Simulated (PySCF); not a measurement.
The cost of calculations on C4H3F5

C4H3F5 (SMILES FCC(F)C(F)=C(F)F) has 12 atoms, and is taken here as neutral and with spin multiplicity 1. An NMR calculation at the PBE0/cc-pVDZ level (141 basis functions) finished in 14 s in PySCF, on 1 thread of an Arm Neoverse V1. Every run below took under a minute.

Neighbour distances: C–F 1.31 to 1.37 Å, C–C 1.33 to 1.54 Å, C–H 1.09 to 1.10 Å. NMR calculations, computed with PySCF 2.14.0 (with in-house routines). Settings: density fitting. Each run used 1 thread of an Arm Neoverse V1.

Method   Basis                     Mean C shielding (ppm)  Mean H shielding (ppm)  HOMO–LUMO gap (eV)  Wall time  Notes
HCTH407  pcSseg-1 (168 functions)  63.9                    26.46                   5.34                28 s       also field gradients
PBE0     cc-pVDZ (141 functions)   83.9                    26.89                   7.66                14 s

No ratio is drawn from the two times, since the runs differ in settings.

Times are wall-clock times, each measured once on a shared host, where other jobs can slow it. The results hold for the settings shown, and need not be converged.
